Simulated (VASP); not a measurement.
SrCl2: results and run times by method

The system is a crystal of composition SrCl2 with a charge of +1 per cell. A run at the r²SCAN level (3 atoms, 6×6×6 k mesh) took 3.3 min in VASP, with 1 MPI rank on an AMD EPYC (Zen 5). Every run below took under five minutes.

Cell: 3 atoms, space group Fm-3m, edges of 4.929 Å, angles of 60°, 28.23 Å³ per atom. Single point with field gradients, computed with VASP 6.6.1. Settings: plane waves to 400 eV with PAW (Cl, Sr_sv); a 4×4×4 k mesh; no spin polarisation. PBE took 15 s with 1 MPI rank on an Intel Xeon Platinum 8259CL (Cascade Lake). Result: no gap.

Another cell: 3 atoms, space group Fm-3m, edges of 4.938 Å, angles of 60°, 28.38 Å³ per atom. Single point with populations, run with VASP 6.6.1. Settings: plane waves to 550 eV with PAW (Cl, Sr_sv); a 6×6×6 k mesh; spin-polarised. r²SCAN took 3.3 min with 1 MPI rank on an AMD EPYC (Zen 5). Result: no gap, net moment 1.00 μB.

The time of r²SCAN includes a first step with PBE, which took 54 s.

Each step of the r²SCAN run was launched with:
    mpirun -np 1 vasp_std > vasp.out

Times are wall-clock times, each measured once on a shared host, where other jobs can slow it. Results belong to these settings; their convergence is not shown here.
